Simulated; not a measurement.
# The cost of calculations on AgCu7O4

The system is a periodic cell of composition AgCu7O4. A run at the HSE06 level (48 atoms, 1×1×1 shifted k mesh) finished in 70 s, on one NVIDIA H100 GPU and 2 threads of an AMD EPYC 7R13 (Zen 3). Every run below took under five minutes.

Cell: 48 atoms, edges of 8.570 Å, angles of 90°, 13.11 Å³ per atom. Single point with forces, populations and analysis of states, run with an electronic-structure code. Settings: plane waves to 420 eV with PAW; a 1×1×1 shifted k mesh; no spin polarisation; symmetry off. HSE06 took 70 s on one NVIDIA H100 GPU and 2 threads of an AMD EPYC 7R13 (Zen 3). Result: gap 2.48 eV, largest force 0.093 eV/Å.

At one k point in this cell, the results of HSE06 may be off.

Starting cell: 48 atoms, space group P1, edges of 8.561 Å, angles of 90°, 13.07 Å³ per atom. Relaxation of the atoms and part of the cell, computed with an electronic-structure code. Further output: populations. Settings: plane waves to 420 eV with PAW; a 1×1×1 shifted k mesh; no spin polarisation; symmetry off. PBEsol took 50 s on one NVIDIA H100 GPU and 2 threads of an AMD EPYC 7R13 (Zen 3). Result: relaxed volume 13.11 Å³/atom, gap 0.98 eV.

The HSE06 run was launched with `dft run in.yaml --threads 2 --pin off --max-ram 30400MiB --runs-dir r --events-out ev --progress --plain --backend cuda --devices 0, --max-vram 18GiB`.

Times are wall-clock times, each measured once on a shared host, where other jobs can slow it. Other jobs may have used the GPU too. The program was a development build of December 2026, and later builds may differ in speed. Gaps are read on the k mesh, which can miss the band edges. The 1×1×1 mesh is coarse, and a denser one would cost more. The results hold for the settings shown, and need not be converged.
